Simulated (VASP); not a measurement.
# How long does r²SCAN take for ScNiBi?

The system is a crystal of composition ScNiBi. A relaxation of cell and atoms at the r²SCAN level (3 atoms, 10×10×10 k mesh) finished in 17 min in VASP, with 1 MPI rank on an Intel Xeon Platinum 8375C (Ice Lake).

Starting cell: 3 atoms, space group F-43m, edges of 4.400 Å, angles of 60°, 20.08 Å³ per atom. Relaxations of cell and atoms, run with VASP 6.6.1. Settings: a 10×10×10 k mesh; no spin polarisation. Each one ran with 1 MPI rank on an Intel Xeon Platinum 8375C (Ice Lake).

| Method | Basis | Relaxed volume (Å³/atom) | Wall time |
| --- | --- | --- | --- |
| PBE | PAW (Bi_d, Ni, Sc_sv), 600 eV | 20.47 | 4.4 min |
| r²SCAN | PAW (Bi_d, Ni, Sc_sv), 660 eV | 20.02 | 17 min |

No cost ratio is given, since the runs differ in settings. The time of r²SCAN includes a first relaxation with PBE, which took 4.2 min.

Each step of the r²SCAN run was launched with `mpirun -np 1 vasp_std > vasp.out`.

Each time is the wall time of a single run on a shared host, where other jobs can slow it. The results hold for the settings shown, and need not be converged.
